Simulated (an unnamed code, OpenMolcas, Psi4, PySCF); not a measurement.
C3H7F at 19 levels of theory: results, times and hardware

C3H7F (SMILES CCCF) has 11 atoms, and is taken here as neutral and with spin multiplicity 1. A run at the CCSD(T)/def2-TZVPP level (222 basis functions) finished in 36 s in the unnamed code, on 4 threads of an Intel Xeon Platinum 8175M (Skylake).

Neighbour distances: C–F 1.39 Å, C–C 1.51 to 1.52 Å, C–H 1.09 to 1.10 Å. Single points, run with the unnamed code. Each one ran with 4 threads of an Intel Xeon Platinum 8175M (Skylake).

Method     Basis                       Energy (hartree)  Correlation energy (hartree)  HOMO–LUMO gap (eV)  Dipole (D)  Wall time  Notes
LDA        def2-TZVPP (222 functions)  −216.69050        –                             8.09                –           0.90 s
BLYP-D4    def2-TZVPP (222 functions)  −218.39557        –                             8.05                –           1.3 s
B97M-V     def2-TZVPP (222 functions)  −218.42911        –                             8.84                –           4.0 s
r²SCAN-D4  def2-TZVPP (222 functions)  −218.34607        –                             9.33                1.76        2.6 s      also forces
BHLYP-D4   def2-TZVPP (222 functions)  −218.35632        –                             12.71               –           1.5 s
HSE06-D4   def2-TZVPP (222 functions)  −218.21226        –                             9.80                –           1.7 s
PBE0-D4    def2-TZVPP (222 functions)  −218.22436        –                             10.58               –           1.7 s
PBE-QIDH   def2-TZVPP (222 functions)  −218.19301        –                             –                   –           2.9 s      4 frozen orbitals
MP2        def2-QZVPP (438 functions)  −218.05254        −0.83574                      –                   –           13 s       4 frozen orbitals
RPA@PBE    def2-TZVPP (222 functions)  −218.43875        −1.27314                      –                   –           2.8 s      4 frozen orbitals
CCSD(T)    def2-TZVPP (222 functions)  −218.05040        −0.84368                      –                   –           36 s       4 frozen orbitals

With matching settings and hardware, PBE-QIDH/def2-TZVPP took about 2.2 times as long as BLYP-D4/def2-TZVPP, RPA@PBE/def2-TZVPP about 2.1 times and CCSD(T)/def2-TZVPP about 27 times. No ratio to BLYP-D4/def2-TZVPP is drawn for r²SCAN-D4/def2-TZVPP or MP2/def2-QZVPP, since the runs differ in settings.

Neighbour distances: C–F 1.39 Å, C–C 1.51 to 1.52 Å, C–H 1.09 to 1.10 Å. Single points, run with Psi4 1.11. Settings: 6-31G* (70 functions).

Method      Energy (hartree)  Correlation energy (hartree)  HOMO–LUMO gap (eV)  Dipole (D)  Hardware                                               Notes
PBE         −218.09167        –                             9.08                1.51        1 thread, AMD EPYC 7R43 (Zen 3)                        also forces
r²SCAN      −218.23846        –                             10.07               1.63        1 thread, Intel Xeon Platinum 8488C (Sapphire Rapids)  also forces
HF          −217.11021        –                             19.43               1.96        1 thread, Intel Xeon Platinum 8259CL (Cascade Lake)    also forces
PBE0        −218.12129        –                             11.89               1.67        1 thread, Intel Xeon Platinum 8488C (Sapphire Rapids)
DSD-PBEP86  −217.89780        –                             –                   –           1 thread, Intel Xeon 6975P-C (Granite Rapids)          4 frozen orbitals; density fitting for correlation
MP2         −217.66831        −0.55810                      –                   –           1 thread, Intel Xeon Platinum 8259CL (Cascade Lake)    4 frozen orbitals
MP3         −217.70000        −0.58979                      –                   –           1 thread, Intel Xeon 6975P-C (Granite Rapids)          4 frozen orbitals
CCSD(T)     −217.72496        −0.61476                      –                   –           1 thread, Intel Xeon Platinum 8259CL (Cascade Lake)    4 frozen orbitals

MP2 gives 91 % of the correlation energy of CCSD(T).

The geometry is the same as just above. Single points, run with PySCF 2.14.0. Settings: 6-31G* (70 functions). Each one ran with 1 thread of an Arm Neoverse V1.

Method   Energy (hartree)  Correlation energy (hartree)  HOMO–LUMO gap (eV)  Dipole (D)  Notes
PBE      −218.09167        –                             9.08                1.51
r²SCAN   −218.23845        –                             10.07               1.63
B3LYP    −218.36738        –                             11.24               1.63
B2PLYP   −218.12586        –                             –                   –           4 frozen orbitals
CCSD(T)  −217.72496        −0.61476                      –                   –           4 frozen orbitals

On like hardware and at like settings, B3LYP took about as long as PBE, B2PLYP about as long and CCSD(T) about as long.

The geometry is the same as just above. Single points, run with OpenMolcas 26.06. Settings: 6-31G* (70 functions). Each one ran with 1 thread of an Arm Neoverse V1.

Method   Energy (hartree)  Correlation energy (hartree)  HOMO–LUMO gap (eV)  Dipole (D)  Notes
PBE      −218.09167        –                             9.08                1.51        also forces
r²SCAN   −218.23845        –                             10.07               1.63        also forces
HF       −217.11021        –                             19.43               1.96        also forces
B3LYP    −218.36738        –                             11.24               1.63        also forces
B2PLYP   −218.12586        –                             –                   –           4 frozen orbitals
MP2      −217.66831        −0.55810                      –                   –           4 frozen orbitals
CCSD(T)  −217.72496        −0.61476                      –                   –           4 frozen orbitals

MP2 gives 91 % of the correlation energy of CCSD(T).

The CCSD(T)/def2-TZVPP run was launched with:
    dft run in.yaml --threads 4 --pin off --events-out ev --progress --plain --max-ram 10444MiB

Times are wall-clock times, each measured once on a shared host, where other jobs can slow it. The times of the unnamed code are those of a development build of December 2026. Unless noted, its times include a search for a lower state from other starts. The results hold for the settings shown, and need not be converged.
